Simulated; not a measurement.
# CH7FSi2: results and run times by method

CH7FSi2 has 11 atoms, and is taken here with a charge of +1 and with spin multiplicity 2. A run at the ωB97X-V/6-31++G** level (122 basis functions) took 8.0 s, on 4 threads of an AMD EPYC 7B13 (Zen 3).

Neighbour distances include: Si–Si 2.34 Å, Si–F 1.61 Å, Si–C 1.88 Å, Si–H 1.49 Å. Single points, run with an electronic-structure code. Hardware for each run: 4 threads of an AMD EPYC 7B13 (Zen 3).

| Method | Basis | Energy (hartree) | Wall time | Notes |
| --- | --- | --- | --- | --- |
| wPBEh | 6-31G (58 functions) | −720.32957 | 2.0 s | unrestricted; also forces |
| ωB97X-V | 6-31++G** (122 functions) | −720.66410 | 8.0 s | restricted open-shell |

No cost ratio is given, since the runs differ in settings.

The ωB97X-V/6-31++G** run was launched with `dft run in.yaml --threads 4 --pin off --events-out ev --progress --plain --max-ram 10444MiB`.

Times are wall-clock times, each measured once on a host shared with other jobs, which makes it rough. The times of the program are those of a development build of December 2026. Unless noted, its times include a search for a lower state from other starts. The results hold for the settings shown, and need not be converged.
